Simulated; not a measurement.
# How long does CCSD(T) take for C2HF2N?

C2HF2N has 6 atoms, and is taken here with a charge of +1 and with spin multiplicity 2. A run at the CCSD(T)/def2-TZVPP level (169 basis functions) needed 92 s, on 4 threads of an Intel Xeon Platinum 8488C (Sapphire Rapids). Every run below took under five minutes.

Neighbour distances: C–F 1.34 Å, C–N 1.15 Å, C–C 1.48 Å, C–H 1.09 Å. Single points, run with an electronic-structure code. Settings: unrestricted. Hardware for each run: 4 threads of an Intel Xeon Platinum 8488C (Sapphire Rapids).

| Method | Basis | Energy (hartree) | Correlation energy (hartree) | Wall time | Notes |
| --- | --- | --- | --- | --- | --- |
| PBE-D4 | def2-TZVPP (169 functions) | −330.54622 | – | 3.8 s |  |
| r²SCAN-D4 | def2-TZVPP (169 functions) | −330.71972 | – | 8.0 s |  |
| B3LYP-D4 | def2-TZVPP (169 functions) | −330.86872 | – | 4.7 s |  |
| PBE0-D4 | def2-TZVPP (169 functions) | −330.52008 | – | 4.9 s |  |
| ωB97M-V | def2-TZVPP (169 functions) | −330.77369 | – | 16 s |  |
| B2PLYP | def2-TZVPP (169 functions) | −330.64452 | – | 8.5 s | 5 frozen orbitals |
| MP2 | def2-QZVPP (315 functions) | −330.31410 | −0.99306 | 38 s | 5 frozen orbitals |
| CCSD(T) | def2-TZVPP (169 functions) | −330.28340 | −0.97644 | 92 s | 5 frozen orbitals |

No ratio to PBE-D4/def2-TZVPP is drawn for the higher levels, because of different settings or searches for a lower state.

The CCSD(T)/def2-TZVPP run was launched with `dft run in.yaml --threads 4 --pin off --events-out ev --progress --plain --max-ram 10444MiB`.

Times are wall-clock times, each measured once on a host shared with other jobs, which makes it rough. The program was a development build of December 2026, and later builds may differ in speed. Unless noted, its times include a search for a lower state from other starts. The results hold for the settings shown, and need not be converged.
